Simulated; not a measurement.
# How long does CCSD(T) take for BSiOF2?

BSiOF2 (SMILES [O-]B=[Si](F)F) has 5 atoms, and is taken here with a charge of −1 and with spin multiplicity 1. A run at the CCSD(T)/def2-SVPD level (113 basis functions) finished in 8.4 s, on 2 threads of an Arm Neoverse V2. Every run below took under ten seconds.

Neighbour distances: Si–F 1.72 Å, B–Si 2.13 Å, B–O 1.22 Å. Single points, run with an electronic-structure code. Each one ran with 2 threads of an Arm Neoverse V2.
- PBE0 (def2-TZVPD, 200 functions; also forces): 3.3 s; energy −589.17534 hartree, HOMO–LUMO gap 4.77 eV
- MP2 (def2-TZVPPD, 205 functions; 9 frozen orbitals): 2.7 s; energy −588.63183 hartree, correlation energy −0.94471 hartree
- CCSD(T) (def2-SVPD, 113 functions; 9 frozen orbitals): 8.4 s; energy −588.02941 hartree, correlation energy −0.79971 hartree

No ratio to PBE0/def2-TZVPD is drawn for MP2/def2-TZVPPD or CCSD(T)/def2-SVPD, since the runs differ in settings.

Another geometry was used too. Neighbour distances: Si–F 1.72 Å, B–Si 1.91 Å, B–O 1.22 Å. Single point, run with an electronic-structure code. Settings: def2-SVPD (113 functions); no search from other starts. r²SCAN-D4 took 1.3 s on 2 threads of an Arm Neoverse V2. Result: energy −588.98114 hartree.

The CCSD(T)/def2-SVPD run was launched with `dft run input.yaml --threads 2 --pin off --max-ram 4350MiB --events-out events.jsonl --progress --plain --runs-dir runs`.

Times are wall-clock times, each measured once on a host shared with other jobs, which makes it rough. The program was a development build of December 2026, and later builds may differ in speed. Unless noted, its times include a search for a lower state from other starts. The results hold for the settings shown, and need not be converged.
